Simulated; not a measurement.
# Tl3PbBr5: results and run times by method

The system is a periodic cell of composition Tl3PbBr5. A run at the r²SCAN level (36 atoms, 3×3×2 k mesh) took 2.1 min, on 4 threads of an Arm Neoverse V2.

Starting cell: 36 atoms, space group P4_1, edges of 8.903, 8.903 and 15.486 Å, angles of 90°, 34.10 Å³ per atom. Relaxation of the atoms, computed with an electronic-structure code. Further output: populations and field gradients. Settings: plane waves to 420 eV with PAW; a 3×3×2 k mesh; no spin polarisation. PBE took 4.6 min on 4 threads of an Arm Neoverse V2. Result: gap 2.90 eV.

Cell: 36 atoms, space group P4_1, edges of 8.903, 8.903 and 15.486 Å, angles of 90°, 34.10 Å³ per atom. Single point with forces, stress, populations and field gradients, computed with an electronic-structure code. Settings: plane waves to 500 eV with PAW; a 3×3×2 k mesh; no spin polarisation. r²SCAN took 2.1 min on 4 threads of an Arm Neoverse V2. Result: gap 3.28 eV, pressure −0.3 GPa, largest force 0.063 eV/Å.

The r²SCAN run was launched with `dft run input.yaml --threads 4 --pin off --max-ram 8192MiB --backend cpu --events-out ev --progress --plain --runs-dir out`.

Times are wall-clock times, each measured once on a host shared with other jobs, which makes it rough. The times of the program are those of a development build of December 2026. Gaps are read on the k mesh, which can miss the band edges. The results hold for the settings shown, and need not be converged.
